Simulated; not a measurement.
# Timings for Mg23F48: PBEsol and HSE06

The system is a supercell of composition Mg23F48 with a charge of −2 per cell. A run at the HSE06 level (71 atoms, 1×1×1 shifted k mesh) needed 12 s, on one NVIDIA GB200 GPU and 8 threads of an Arm Neoverse V2.

Cell: 71 atoms, edges of 9.277, 9.277 and 9.187 Å, angles of 90°, 11.14 Å³ per atom. Single point with forces, populations and analysis of states, computed with an electronic-structure code. Settings: plane waves to 420 eV with PAW; a 1×1×1 shifted k mesh; no spin polarisation; symmetry off. HSE06 took 12 s on one NVIDIA GB200 GPU and 8 threads of an Arm Neoverse V2. Result: gap 9.22 eV, largest force 0.147 eV/Å.

Starting cell: 71 atoms, edges of 9.277, 9.277 and 9.187 Å, angles of 90°, 11.14 Å³ per atom. Its atoms' positions may differ from those above. Relaxation of the atoms, run with an electronic-structure code. Further output: populations. Settings: plane waves to 420 eV with PAW; a 1×1×1 shifted k mesh; no spin polarisation; symmetry off. PBEsol took 3.3 s on one NVIDIA GB200 GPU and 8 threads of an Arm Neoverse V2. Result: gap 6.80 eV.

The HSE06 run was launched with `dft run in.yaml --threads 8 --pin off --max-ram 118750MiB --runs-dir r --events-out ev --progress --plain --backend cuda --devices 0, --max-vram 170GiB`.

Each time is the wall time of a single run on a shared host, where other jobs can slow it. Other jobs may have used the GPU too. The program was a development build of December 2026, and later builds may differ in speed. Gaps lie between the cell's highest filled and lowest empty level on the k mesh. The results hold for the settings shown, and need not be converged.
